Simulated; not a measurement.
# How long does CCSD(T) take for SiNH8OF?

SiNH8OF has 12 atoms, and is taken here as neutral and with spin multiplicity 1. A run at the CCSD(T)/def2-TZVPP level (247 basis functions) finished in 1.8 min, on 4 threads of an Arm Neoverse V2. Every run below took under five minutes.

Neighbour distances include: Si–O 1.63 Å, Si–H 1.48 to 1.50 Å, F–H 0.99 Å, O–H 0.97 Å. No bond of normal length joins SiH4O, HF and NH3, which come within 1.53 Å. The geometry need not be a minimum. Single points, run with an electronic-structure code. Hardware for each run: 4 threads of an Arm Neoverse V2.

| Method | Basis | Energy (hartree) | Correlation energy (hartree) | HOMO–LUMO gap (eV) | Wall time | Notes |
| --- | --- | --- | --- | --- | --- | --- |
| BLYP-D4 | def2-TZVPP (247 functions) | −524.26449 | – | – | 1.5 s |  |
| PBE-D4 | def2-TZVPP (247 functions) | −523.90443 | – | – | 1.4 s |  |
| B97M-V | def2-TZVPP (247 functions) | −524.15593 | – | – | 6.0 s |  |
| r²SCAN-D4 | def2-TZVPP (247 functions) | −524.16585 | – | – | 2.5 s |  |
| HF | STO-3G (32 functions) | −515.80966 | – | – | 0.10 s |  |
| B3LYP-D4 | def2-TZVPP (247 functions) | −524.34998 | – | – | 1.7 s |  |
| PBE0-D4 | def2-TZVPP (247 functions) | −523.93989 | – | 8.41 | 1.9 s |  |
| ωB97M-V | def2-TZVPP (247 functions) | −524.19009 | – | – | 5.5 s |  |
| PBE-QIDH | def2-TZVPP (247 functions) | −523.82710 | – | – | 3.4 s | 8 frozen orbitals |
| MP2 | def2-QZVPP (481 functions) | −523.50516 | −0.96799 | – | 14 s | 8 frozen orbitals |
| RPA@PBE | def2-TZVPP (247 functions) | −523.91213 | −1.44824 | – | 3.8 s | 8 frozen orbitals |
| CCSD(T) | def2-TZVPP (247 functions) | −523.47658 | −0.95990 | – | 1.8 min | 8 frozen orbitals |

With matching settings and hardware, PBE-QIDH/def2-TZVPP took about 2.4 times as long as PBE-D4/def2-TZVPP, RPA@PBE/def2-TZVPP about 2.7 times and CCSD(T)/def2-TZVPP about 76 times. No ratio to PBE-D4/def2-TZVPP is drawn for MP2/def2-QZVPP, since the runs differ in settings.

The CCSD(T)/def2-TZVPP run was launched with `dft run in.yaml --threads 4 --pin off --events-out ev --progress --plain --max-ram 9574MiB`.

Each time is the wall time of a single run on a shared host, where other jobs can slow it. The times of the program are those of a development build of December 2026. Unless noted, its times include a search for a lower state from other starts. The results hold for the settings shown, and need not be converged.
